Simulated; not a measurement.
# ZnSnSiH4O: results and run times by method

ZnSnSiH4O has 8 atoms, and is taken here as neutral and with spin multiplicity 1. A run at the r²SCAN-D4/def2-SVP level (109 basis functions) needed 3.6 s, on 2 threads of an Arm Neoverse V2. Every run below took under ten seconds.

Neighbour distances include: Zn–Sn 2.52 Å, Zn–O 2.20 Å, Si–O 1.52 Å, Sn–H 1.77 to 1.86 Å. Single points, run with an electronic-structure code. Each one ran with 2 threads of an Arm Neoverse V2.

| Method | Basis | Energy (hartree) | HOMO–LUMO gap (eV) | Wall time | Notes |
| --- | --- | --- | --- | --- | --- |
| r²SCAN-D4 | def2-SVP (109 functions) | −2360.38720 | 2.52 | 3.6 s | no search from other starts; core potential |
| HF | STO-3G (63 functions) | −8082.22314 | – | 5.4 s |  |

No cost ratio is given, since the runs differ in settings.

The r²SCAN-D4/def2-SVP run was launched with `dft run input.yaml --threads 2 --pin off --max-ram 4350MiB --events-out events.jsonl --progress --plain --runs-dir runs`.

Each time is the wall time of a single run on a shared host, where other jobs can slow it. The times of the program are those of a development build of December 2026. Unless noted, its times include a search for a lower state from other starts. The results hold for the settings shown, and need not be converged.
